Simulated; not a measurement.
# Timings for C44H28ClN4Rh: PBE, PBE0 and more

C44H28ClN4Rh has 78 atoms, and is taken here as neutral and with spin multiplicity 1. A run at the PBE0-D4/def2-SVP level (861 basis functions) finished in 19 s, on one NVIDIA H100 GPU and 4 threads of an AMD EPYC 7R13 (Zen 3), building on an earlier run. Every run below took under a minute.

Neighbour distances include: Rh–Cl 2.28 Å, Rh–N 2.03 to 2.04 Å, C–N 1.38 Å, C–C 1.37 to 1.50 Å. Single points, computed with an electronic-structure code. Settings: no search from other starts. Hardware for each run: one NVIDIA H100 GPU and 4 threads of an AMD EPYC 7R13 (Zen 3).

| Method | Basis | Energy (hartree) | HOMO–LUMO gap (eV) | Dipole (D) | Wall time | Notes |
| --- | --- | --- | --- | --- | --- | --- |
| PBE-D4 | def2-SVP (861 functions) | −2479.59035 | 1.35 | 1.90 | 25 s | density fitting; core potential; started from an earlier run; also forces |
| B97M-V | def2-SVP (861 functions) | −2481.90028 | 1.75 | – | 21 s | density fitting; core potential; started from an earlier run |
| r²SCAN-D4 | def2-SVP (861 functions) | −2480.94216 | 1.64 | 2.13 | 20 s | density fitting; core potential; started from an earlier run; also forces |
| HF | STO-3G (304 functions) | −6971.55788 | 7.28 | – | 16 s | started from an earlier run |
| PBE0-D4 | def2-SVP (861 functions) | −2479.69393 | 3.07 | – | 19 s | density fitting; core potential; started from an earlier run |
| r²SCAN0-D4 | def2-SVP (861 functions) | −2480.63662 | 3.17 | – | 17 s | density fitting; core potential; started from an earlier run |
| B2PLYP | STO-3G (304 functions) | −6982.46684 | – | – | 19 s | 67 frozen orbitals; also forces |

No ratio to PBE-D4/def2-SVP is drawn for the higher levels, because of different settings or a start from an earlier run. A busy host probably lengthened the run of PBE0-D4/def2-SVP.

The PBE0-D4/def2-SVP run was launched with `dft run in.yaml --threads 4 --pin off --events-out ev --progress --plain --max-ram 66560MiB --backend cuda --devices 0, --max-vram 37GiB`.

Each time is the wall time of a single run on a host shared with other jobs, which makes it rough. Other jobs may have used the GPU too. The program was a development build of December 2026, and later builds may differ in speed. Results belong to these settings; their convergence is not shown here.
